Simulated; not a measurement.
What PBE and HSE06 cost for W24NS48

The system is a supercell of composition W24NS48 with a charge of +1 per cell. A run at the HSE06 level (73 atoms, 1×1×1 shifted k mesh) took 77 s, on one NVIDIA H100 GPU and 4 threads of an AMD EPYC 7R13 (Zen 3), building on an earlier run.

Cell: 73 atoms, edges of 10.833, 10.833 and 12.165 Å, angles of 90°, 90° and 120°, 16.93 Å³ per atom. Single points with forces, computed with an electronic-structure code. Settings: spin-polarised; total moment held. Each one ran with one NVIDIA H100 GPU and 4 threads of an AMD EPYC 7R13 (Zen 3).

Method  Basis                         k mesh         Gap (eV)  Largest force (eV/Å)  Net moment (μB)  Wall time  Notes
PBE     PAW (an earlier set), 420 eV  1×1×1 shifted  0.29      0.019                 2.00             5.9 s      started from an earlier run
r²SCAN  PAW (an earlier set), 500 eV  2×2×2 shifted  0.13      0.485                 2.00             24 s
HSE06   PAW (an earlier set), 420 eV  1×1×1 shifted  0.86      0.660                 2.00             77 s       started from an earlier run; also populations, field gradients and analysis of states

No ratio to PBE is drawn for r²SCAN or HSE06, since the runs differ in settings. From PBE to HSE06 the gap goes from 0.29 to 0.86 eV.

Each time is the wall time of a single run on a shared host, where other jobs can slow it. Other jobs may have used the GPU too. The times of the program are those of a development build of December 2026. With spin, its times can include a search for a lower state. Gaps lie between the cell's highest filled and lowest empty level on the k mesh. Results belong to these settings; their convergence is not shown here.
